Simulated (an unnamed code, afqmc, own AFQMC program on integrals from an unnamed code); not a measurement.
# Timings for CSi: PBE, CCSDT(Q) and more

CSi has 2 atoms, and is taken here as neutral and with spin multiplicity 5, which need not be its ground state. A run at the CCSDT(Q)/aug-cc-pVDZ level (50 basis functions) took 22 s in the unnamed code, on 1 thread of an Arm Neoverse V2.

Neighbour distances: Si–C 1.82 Å. Single points, computed with the unnamed code. Settings: unrestricted.

| Method | Basis | Energy (hartree) | Correlation energy (hartree) | Wall time | Hardware | Notes |
| --- | --- | --- | --- | --- | --- | --- |
| BLYP | aug-cc-pVDZ (50 functions) | −327.29506 | – | 1.4 s | 1 thread, Arm Neoverse V2 |  |
| PBE | aug-cc-pVDZ (50 functions) | −327.10542 | – | 1.3 s | 1 thread, Arm Neoverse V2 |  |
| r²SCAN | aug-cc-pVDZ (50 functions) | −327.25662 | – | 3.6 s | 1 thread, Arm Neoverse V2 |  |
| HF | aug-cc-pVDZ (50 functions) | −326.58885 | – | 0.57 s | 1 thread, Arm Neoverse V2 |  |
| B3LYP | aug-cc-pVDZ (50 functions) | −327.32160 | – | 1.8 s | 1 thread, Arm Neoverse V2 |  |
| PBE0 | aug-cc-pVDZ (50 functions) | −327.13577 | – | 1.1 s | 1 thread, Arm Neoverse V2 |  |
| ωB97M-V | aug-cc-pVDZ (50 functions) | −327.27342 | – | 4.2 s | 1 thread, Arm Neoverse V2 |  |
| B2PLYP | aug-cc-pVDZ (50 functions) | −327.14156 | – | 1.3 s | 1 thread, Arm Neoverse V2 | 6 frozen orbitals |
| RPA@PBE | aug-cc-pVDZ (50 functions) | −326.84140 | −0.27681 | 2.2 s | 1 thread, Arm Neoverse V2 | 6 frozen orbitals |
| CCSD(T) | aug-cc-pVDZ (50 functions) | −326.75057 | −0.16172 | 2.2 s | 1 thread, Arm Neoverse V2 | 6 frozen orbitals |
| CCSD(T) | aug-cc-pVTZ (96 functions) | −326.79479 | −0.18945 | 8.0 s | 1 × NVIDIA H100 + 2 threads, AMD EPYC 7R13 (Zen 3) | 6 frozen orbitals; also forces |
| CCSDT | aug-cc-pVDZ (50 functions) | −326.75233 | −0.16348 | 11 s | 1 thread, Arm Neoverse V2 | 6 frozen orbitals; no search from other starts |
| CCSDT(Q) | aug-cc-pVDZ (50 functions) | −326.75274 | −0.16389 | 22 s | 1 thread, Arm Neoverse V2 | 6 frozen orbitals |

No ratio to PBE/aug-cc-pVDZ is drawn for the higher levels, because of different hardware or settings or searches for a lower state. CCSDT(Q)/aug-cc-pVDZ lies 2.17 millihartree below CCSD(T)/aug-cc-pVDZ. The T1 diagnostic reaches 0.057, so coupled cluster is less dependable here than usual.

Another geometry was used too. Neighbour distances: Si–C 1.71 Å. Single points, run with the unnamed code.

| Method | Basis | Energy (hartree) | Correlation energy (hartree) | Wall time | Hardware | Notes |
| --- | --- | --- | --- | --- | --- | --- |
| PBE | cc-pVTZ (64 functions) | −327.10344 | – | 1.1 s | 1 thread, Arm Neoverse V2 | unrestricted |
| MP2 | 6-31G* (34 functions) | −326.66020 | −0.11371 | 0.48 s | 1 thread, Arm Neoverse V2 | 6 frozen orbitals; restricted open-shell; no search from other starts; also forces |
| full CI | cc-pVDZ (32 functions) | −326.72397 | – | 20 s | 1 × NVIDIA H100 + 1 thread, AMD EPYC 7R13 (Zen 3) | 6 frozen orbitals; restricted open-shell |

No ratio to PBE/cc-pVTZ is drawn for MP2/6-31G* or full CI/cc-pVDZ, since the runs differ in hardware or settings.

The geometry is the same as just above. Single point, run with afqmc (an in-house AFQMC program). Settings: cc-pVTZ (64 functions); unrestricted; 8 correlated electrons; integrals made beforehand. AFQMC/CISD (phaseless, with the CISD trial state; statistical error 0.17 millihartree) result: energy −326.77675 hartree.

The CCSDT(Q)/aug-cc-pVDZ run was launched with `dft run in.yaml --threads 1 --pin off --events-out ev --progress --plain --max-ram 2393MiB`.

Each time is the wall time of a single run on a host shared with other jobs, which makes it rough. Other jobs may have used the GPU too. The times of the unnamed code are those of a development build of December 2026. Unless noted, its times include a search for a lower state from other starts. Results belong to these settings; their convergence is not shown here.
